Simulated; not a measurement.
# What PBEsol and r²SCAN cost for BiSCl

The system is a crystal of composition BiSCl. A relaxation of cell and atoms at the r²SCAN+rVV10 level (6 atoms, 6×6×4 k mesh) needed 2.9 min, on 2 threads of an Intel Xeon at 2.5 GHz (Skylake/Cascade Lake). Every run below took under five minutes.

Starting cell: 6 atoms, space group P6_3/mmc, edges of 4.712, 4.712 and 6.731 Å, angles of 90°, 90° and 120°, 21.57 Å³ per atom. Relaxation of cell and atoms, computed with an electronic-structure code. Settings: plane waves to 500 eV with PAW; a 6×6×4 k mesh; no spin polarisation. r²SCAN+rVV10 took 2.9 min on 2 threads of an Intel Xeon at 2.5 GHz (Skylake/Cascade Lake). Result: relaxed volume 22.17 Å³/atom, no gap.

Starting cell: 6 atoms, space group P6_3/mmc, edges of 4.327, 4.327 and 10.024 Å, angles of 90°, 90° and 120°, 27.09 Å³ per atom. Relaxation of cell and atoms, run with an electronic-structure code. Settings: plane waves to 420 eV with PAW; a 6×6×2 k mesh; no spin polarisation. PBEsol took 98 s on 2 threads of an Intel Xeon at 2.5 GHz (Skylake/Cascade Lake). Result: relaxed volume 21.57 Å³/atom, no gap.

The r²SCAN+rVV10 run was launched with `dft run input.yaml --threads 2 --pin off --max-ram 2211MiB --backend cpu --events-out ev --progress --plain --runs-dir out`.

Each time is the wall time of a single run on a shared host, where other jobs can slow it. The program was a development build of December 2026, and later builds may differ in speed. The results hold for the settings shown, and need not be converged.
